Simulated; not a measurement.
# CW: results and run times by method

CW has 2 atoms, and is taken here with a charge of +1 and with spin multiplicity 6, which need not be its ground state. A run at the CCSD(T)/def2-QZVPP level (138 basis functions) took 13 s, on one NVIDIA H100 GPU and 2 threads of an AMD EPYC 7R13 (Zen 3). Every run below took under a minute.

Neighbour distances: W–C 1.84 Å. Single points, run with an electronic-structure code. Settings: unrestricted; core potential.

| Method | Basis | Energy (hartree) | Correlation energy (hartree) | Wall time | Hardware | Notes |
| --- | --- | --- | --- | --- | --- | --- |
| PBE | def2-SVP (46 functions) | −104.57790 | – | 10 s | 1 thread, Arm Neoverse V1 |  |
| r²SCAN | def2-SVP (46 functions) | −104.60719 | – | 13 s | 1 thread, Arm Neoverse V1 | also forces |
| HF | def2-SVP (46 functions) | −103.76541 | – | 1.5 s | 1 thread, Arm Neoverse V1 |  |
| B3LYP | def2-SVP (46 functions) | −104.60491 | – | 3.0 s | 1 thread, Arm Neoverse V1 |  |
| HSE06 | def2-SVP (46 functions) | −104.52736 | – | 3.5 s | 1 thread, Arm Neoverse V1 |  |
| r²SCANh | def2-SVP (46 functions) | −104.58192 | – | 6.0 s | 1 thread, Arm Neoverse V1 |  |
| B2PLYP | def2-SVP (46 functions) | −104.34207 | – | 6.0 s | 1 thread, Arm Neoverse V1 | 5 frozen orbitals |
| MP2 | def2-SVP (46 functions) | −104.04161 | −0.27621 | 2.0 s | 1 thread, Arm Neoverse V1 | no frozen orbitals; also forces |
| RPA@PBE | def2-SVP (46 functions) | −104.06688 | −0.33428 | 13 s | 1 thread, Arm Neoverse V1 | 5 frozen orbitals |
| CCSD(T) | def2-SVP (46 functions) | −103.96635 | −0.20094 | 24 s | 1 thread, Arm Neoverse V1 | 5 frozen orbitals |
| CCSD(T) | def2-QZVPP (138 functions) | −104.08050 | −0.24925 | 13 s | 1 × NVIDIA H100 + 2 threads, AMD EPYC 7R13 (Zen 3) | 5 frozen orbitals |
| CCSDT(Q) | def2-SVP (46 functions) | −103.97003 | −0.20462 | 38 s | 1 thread, Arm Neoverse V1 | 5 frozen orbitals |

No ratio to PBE/def2-SVP is drawn for the higher levels, because of different hardware or settings or searches for a lower state. ⟨S²⟩ of the unrestricted determinant reaches 9.26, against 8.75 for a pure spin state. CCSDT(Q)/def2-SVP lies 3.68 millihartree below CCSD(T)/def2-SVP. The T1 diagnostic reaches 0.093, so coupled cluster is less dependable here than usual.

The CCSD(T)/def2-QZVPP run was launched with `dft run in.yaml --threads 2 --pin off --events-out ev --progress --plain --max-ram 16896MiB --backend cuda --devices 0, --max-vram 18GiB`.

Each time is the wall time of a single run on a shared host, where other jobs can slow it. Other jobs may have used the GPU too. The program was a development build of December 2026, and later builds may differ in speed. Unless noted, its times include a search for a lower state from other starts. Results belong to these settings; their convergence is not shown here.
